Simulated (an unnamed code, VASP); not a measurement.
# What r²SCAN cost for Nb2SnAs4

The system is a crystal of composition Nb2SnAs4. A relaxation of cell and atoms at the r²SCAN+rVV10 level (7 atoms, 4×4×8 k mesh) needed 50 min in VASP, with 1 MPI rank on an Intel Xeon.

Starting cell: 7 atoms, space group P4/mmm, edges of 6.595, 6.595 and 3.049 Å, angles of 90°, 18.94 Å³ per atom. Relaxation of cell and atoms, computed with VASP 6.6.1. Settings: plane waves to 550 eV with PAW (As, Nb_sv, Sn_d); a 4×4×8 k mesh; no spin polarisation. r²SCAN+rVV10 took 50 min with 1 MPI rank on an Intel Xeon. Result: relaxed volume 19.35 Å³/atom, no gap.

The time of r²SCAN+rVV10 includes a first relaxation with PBE, which took 10 min.

Starting cell: 7 atoms, space group P4/mmm, edges of 6.541, 6.541 and 3.797 Å, angles of 90°, 23.21 Å³ per atom. Relaxation of cell and atoms, computed with the unnamed code. Settings: plane waves to 420 eV with PAW; a 4×4×6 k mesh; no spin polarisation; PBEsol. Result: relaxed volume 18.94 Å³/atom, no gap.

Each step of the r²SCAN+rVV10 run was launched with `mpirun -np 1 vasp_std > vasp.out`.

Times are wall-clock times, each measured once on a shared host, where other jobs can slow it. The unnamed code was a development build of December 2026. Results belong to these settings; their convergence is not shown here.
